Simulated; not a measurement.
# How long does r²SCAN take for MoCo3?

The system is a crystal of composition MoCo3. A run at the r²SCAN level (4 atoms, 8×8×8 k mesh) needed 32 s, on 2 threads of an Arm Neoverse V1. Every run below took under a minute.

Cell: 4 atoms, space group Pm-3m, edges of 3.563 Å, angles of 90°, 11.30 Å³ per atom. Single points with forces and stress, run with an electronic-structure code. Settings: an 8×8×8 k mesh.
- PBE (plane waves to 420 eV with PAW; spin-polarised): 23 s on 2 threads of an Arm Neoverse N1; no gap, pressure 5.8 GPa, net moment 0.61 μB
- PBEsol (plane waves to 420 eV with PAW; no spin polarisation): 2.0 s on 2 threads of an Arm Neoverse V2; no gap, pressure −5.0 GPa
- r²SCAN (plane waves to 500 eV with PAW; spin-polarised): 32 s on 2 threads of an Arm Neoverse V1; no gap, pressure −0.2 GPa, net moment 1.18 μB

No ratio to PBE is drawn for r²SCAN, since the runs differ in hardware and settings.

The r²SCAN run was launched with `dft run input.yaml --threads 2 --pin off --max-ram 5632MiB --backend cpu --events-out ev --progress --plain --runs-dir out`.

Times are wall-clock times, each measured once on a host shared with other jobs, which makes it rough. The program was a development build of December 2026, and later builds may differ in speed. With spin, its times can include a search for a lower state. Some runs may not have reached the lowest state. The results hold for the settings shown, and need not be converged.
